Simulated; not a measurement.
# The cost of calculations on C2H7FSi2

C2H7FSi2 (SMILES CC1[SiH2][SiH]1F) has 12 atoms, and is taken here as neutral and with spin multiplicity 1. A run at the CCSD(T)/def2-TZVPP level (275 basis functions) took 3.5 min, on 4 threads of an Arm Neoverse V2.

Neighbour distances include: Si–Si 2.24 Å, Si–F 1.60 Å, Si–C 1.87 to 1.93 Å, C–C 1.52 Å. Single points, run with an electronic-structure code. Each run used 4 threads of an Arm Neoverse V2.

| Method | Basis | Energy (hartree) | Correlation energy (hartree) | HOMO–LUMO gap (eV) | Dipole (D) | Wall time | Notes |
| --- | --- | --- | --- | --- | --- | --- | --- |
| PBE-D4 | def2-TZVPP (275 functions) | −758.86481 | – | 4.24 | 1.40 | 3.0 s | also forces |
| r²SCAN-D4 | def2-TZVPP (275 functions) | −759.22393 | – | 4.73 | 1.42 | 6.0 s | also forces |
| B3LYP-D4 | def2-TZVPP (275 functions) | −759.42628 | – | 5.85 | 1.41 | 6.0 s | also forces |
| PBE0-D4 | def2-TZVPP (275 functions) | −758.93489 | – | 6.18 | – | 3.5 s |  |
| ωB97X-V | def2-TZVPP (275 functions) | −759.21669 | – | 10.51 | – | 9.5 s |  |
| B2PLYP | def2-TZVPP (275 functions) | −758.99067 | – | – | – | 7.0 s | 13 frozen orbitals |
| MP2 | def2-QZVPP (521 functions) | −758.14985 | −0.90008 | – | – | 29 s | 13 frozen orbitals |
| CCSD(T) | def2-TZVPP (275 functions) | −758.14251 | −0.91906 | – | – | 3.5 min | 13 frozen orbitals |

On like hardware and at like settings, r²SCAN-D4/def2-TZVPP took about 2.0 times as long as PBE-D4/def2-TZVPP, and B3LYP-D4/def2-TZVPP about 2.0 times. No ratio to PBE-D4/def2-TZVPP is drawn for the other higher levels, since the runs differ in settings.

The CCSD(T)/def2-TZVPP run was launched with `dft run in.yaml --threads 4 --pin off --events-out ev --progress --plain --max-ram 10444MiB`.

Times are wall-clock times, each measured once on a shared host, where other jobs can slow it. The program was a development build of December 2026, and later builds may differ in speed. Unless noted, its times include a search for a lower state from other starts. Results belong to these settings; their convergence is not shown here.
